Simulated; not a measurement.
# What PBE and r²SCAN cost for Li4TiS4

The system is a crystal of composition Li4TiS4. A run at the r²SCAN level (18 atoms, 4×4×4 k mesh) took 1.7 min, on 1 thread of an Arm Neoverse V1. Every run below took under five minutes.

Cell: 18 atoms, space group Cmcm, edges of 6.698, 6.698 and 7.824 Å, angles of 90°, 90° and 87.5°, 19.48 Å³ per atom. Single points with forces, stress, populations and field gradients, computed with an electronic-structure code. Settings: a 4×4×4 k mesh; no spin polarisation. Each run used 1 thread of an Arm Neoverse V1.

| Method | Basis | Gap (eV) | Pressure (GPa) | Largest force (eV/Å) | Wall time |
| --- | --- | --- | --- | --- | --- |
| PBE | PAW, 420 eV | 2.18 | −0.2 | 0.043 | 46 s |
| r²SCAN | PAW, 500 eV | 2.50 | −0.8 | 0.124 | 1.7 min |

No ratio is drawn from the two times, since the runs differ in settings.

The r²SCAN run was launched with `dft run input.yaml --threads 1 --pin off --max-ram 2560MiB --backend cpu --events-out ev --progress --plain --runs-dir out`.

Times are wall-clock times, each measured once on a shared host, where other jobs can slow it. The times of the program are those of a development build of December 2026. Gaps are read on the k mesh, which can miss the band edges. Results belong to these settings; their convergence is not shown here.
